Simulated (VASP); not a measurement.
# Timings for InGa3As4: PBEsol and HSE06

The system is an interface cell of composition InGa3As4. A run at the HSE06 level (8 atoms, 4×4×1 k mesh) needed 60 min in VASP, with 1 MPI rank on an Intel Xeon.

Cell: 8 atoms, edges of 4.304, 4.304 and 10.897 Å, angles of 90°. Single points with forces and stress, computed with VASP 6.6.1. Settings: plane waves to 400 eV with PAW (As, Ga_d, In_d); no spin polarisation. Hardware for each run: 1 MPI rank on an Intel Xeon.

| Method | k mesh | Gap (eV) | Largest force (eV/Å) | Wall time |
| --- | --- | --- | --- | --- |
| PBEsol | 6×6×2 | 0.37 | 0.001 | 2.0 min |
| HSE06 | 4×4×1 | 0.26 | 0.011 | 60 min |

No ratio is drawn from the two times, since the runs differ in settings. The time of HSE06 includes a first step with PBE, which took 38 s.

Each step of the HSE06 run was launched with `mpirun -np 1 vasp_std > vasp.out`.

Times are wall-clock times, each measured once on a host shared with other jobs, which makes it rough. Gaps lie between the cell's highest filled and lowest empty level on the k mesh. Results belong to these settings; their convergence is not shown here.
